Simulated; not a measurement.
# What PBE and r²SCAN cost for SiTe2

The system is a crystal of composition SiTe2. A relaxation of cell and atoms at the r²SCAN level (6 atoms, 4×4×4 k mesh) finished in 2.8 min, on 2 threads of an Intel Xeon Platinum 8259CL (Cascade Lake). Every run below took under five minutes.

Starting cell: 6 atoms, space group I-42d, edges of 6.826 Å, angles of 121.5°, 121.5° and 87.4°, 36.60 Å³ per atom. Relaxation of cell and atoms, run with an electronic-structure code. Settings: plane waves to 500 eV with PAW; a 4×4×4 k mesh; no spin polarisation. r²SCAN took 2.8 min on 2 threads of an Intel Xeon Platinum 8259CL (Cascade Lake). Result: relaxed volume 34.72 Å³/atom, gap 1.40 eV.

Starting cell: 6 atoms, space group I-42d, edges of 6.818 Å, angles of 122.5°, 122.5° and 85.8°, 35.85 Å³ per atom. Relaxation of cell and atoms, computed with an electronic-structure code. Settings: plane waves to 420 eV with PAW; a 6×6×6 k mesh; no spin polarisation. PBE took 53 s on 2 threads of an Arm Neoverse V1. Result: relaxed volume 35.47 Å³/atom, gap 1.12 eV.

The r²SCAN run was launched with `dft run input.yaml --threads 2 --pin off --max-ram 5120MiB --backend cpu --events-out ev --progress --plain --runs-dir out`.

Times are wall-clock times, each measured once on a shared host, where other jobs can slow it. The times of the program are those of a development build of December 2026. Gaps are read on the k mesh, which can miss the band edges. Results belong to these settings; their convergence is not shown here.
